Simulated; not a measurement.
C3HCa at 2 levels of theory: results, times and hardware

C3HCa (SMILES [CH][C]1=[C][Ca]1) has 5 atoms, and is taken here as neutral and with spin multiplicity 2. A run at the r²SCAN-D4/def2-SVP level (71 basis functions) took 17 s, on 1 thread of an Intel Xeon at 2.5 GHz (Skylake/Cascade Lake).

Neighbour distances: Ca–C 2.25 to 2.73 Å, C–C 1.25 to 1.33 Å, C–H 1.05 Å. Single points, computed with an electronic-structure code. Settings: unrestricted. Each one ran with 1 thread of an Intel Xeon at 2.5 GHz (Skylake/Cascade Lake).

Method     Basis                    Energy (hartree)  Wall time  Notes
r²SCAN-D4  def2-SVP (71 functions)  −792.04199        17 s       no search from other starts
HF         STO-3G (29 functions)    −782.56913        7.5 s

No ratio is drawn from the two times, since the runs differ in settings. ⟨S²⟩ of the unrestricted determinant reaches 2.15, against 0.75 for a pure spin state. A busy host probably lengthened the runs of r²SCAN-D4/def2-SVP and HF/STO-3G.

The r²SCAN-D4/def2-SVP run was launched with:
    dft run input.yaml --threads 1 --pin off --max-ram 2610MiB --events-out events.jsonl --progress --plain --runs-dir runs

Each time is the wall time of a single run on a host shared with other jobs, which makes it rough. The program was a development build of December 2026, and later builds may differ in speed. Unless noted, its times include a search for a lower state from other starts. The results hold for the settings shown, and need not be converged.
